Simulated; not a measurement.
What r²SCAN and CCSD(T) cost for CH2AlF2

CH2AlF2 (SMILES F[CH2][Al+][F]) has 6 atoms, and is taken here with a charge of +1 and with spin multiplicity 1. A run at the CCSD(T)/def2-TZVPP level (163 basis functions) took 1.7 min, on 1 thread of an AMD EPYC (Zen 3).

Neighbour distances: Al–F 1.62 Å, Al–C 2.04 Å, C–F 1.34 Å, C–H 1.11 Å. Single points, run with an electronic-structure code. Each one ran with 1 thread of an AMD EPYC (Zen 3).

Method     Basis                    Energy (hartree)  Wall time  Notes
r²SCAN-D4  def2-SVP (70 functions)  −480.75490        3.0 s      no search from other starts
HF         STO-3G (26 functions)    −473.50977        0.41 s

No ratio is drawn from the two times, since the runs differ in settings.

Another geometry was used too. Neighbour distances: Al–F 1.62 Å, Al–C 2.03 Å, C–F 1.36 Å, C–H 1.10 Å. Single point, run with an electronic-structure code. Settings: def2-TZVPP (163 functions). CCSD(T) (8 frozen orbitals) took 1.7 min on 1 thread of an AMD EPYC (Zen 3). Result: energy −480.45705 hartree, correlation energy −0.75649 hartree.

The CCSD(T)/def2-TZVPP run was launched with:
    dft run input.yaml --threads 1 --pin off --max-ram 2610MiB --events-out events.jsonl --progress --plain --runs-dir runs

Times are wall-clock times, each measured once on a shared host, where other jobs can slow it. The times of the program are those of a development build of December 2026. Unless noted, its times include a search for a lower state from other starts. Results belong to these settings; their convergence is not shown here.
